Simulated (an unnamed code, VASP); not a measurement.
# How long does r²SCANh take for Ga14SiAs16?

The system is a supercell of composition Ga14SiAs16 with a charge of −2 per cell. A run at the r²SCANh level (31 atoms, 1×1×1 k mesh) took 33 min in VASP, with 1 MPI rank on an Intel Xeon Platinum 8259CL (Cascade Lake).

Cell: 31 atoms, edges of 9.812 Å, angles of 109.5°, 23.46 Å³ per atom. Single points with forces and stress, computed with VASP 6.6.1. Settings: a 1×1×1 k mesh; no spin polarisation.

| Method | Basis | Largest force (eV/Å) | Wall time | Hardware | Notes |
| --- | --- | --- | --- | --- | --- |
| PBE | PAW (As, Ga_d, Si), 400 eV | 0.032 | 2.5 min | 1 MPI rank, Intel Xeon |  |
| r²SCANh | PAW (As, Ga_d, Si), 440 eV | 0.430 | 33 min | 1 MPI rank, Intel Xeon Platinum 8259CL (Cascade Lake) | PRECFOCK = Fast |

No cost ratio is given, since the runs differ in hardware and settings. The time of r²SCANh includes a first step with PBE, which took 4.9 min.

Cell: 31 atoms, edges of 9.812 Å, angles of 109.5°, 23.46 Å³ per atom. Its atoms' positions may differ from those above. Single points with forces, computed with the unnamed code. Settings: no spin polarisation. Each one ran with 8 threads of an Intel Xeon Platinum 8488C (Sapphire Rapids).

| Method | Basis | k mesh | Gap (eV) | Largest force (eV/Å) |
| --- | --- | --- | --- | --- |
| PBE | PAW (an earlier set), 420 eV | 2×2×2 shifted | 1.34 | 0.216 |
| r²SCAN | PAW (an earlier set), 500 eV | 1×1×1 shifted | 1.64 | 0.403 |

Each step of the r²SCANh run was launched with `mpirun -np 1 vasp_gam > vasp.out`.

Each time is the wall time of a single run on a shared host, where other jobs can slow it. The unnamed code was a development build of December 2026. Gaps lie between the cell's highest filled and lowest empty level on the k mesh. The 1×1×1 mesh is coarse, and a denser one would cost more. The results hold for the settings shown, and need not be converged.
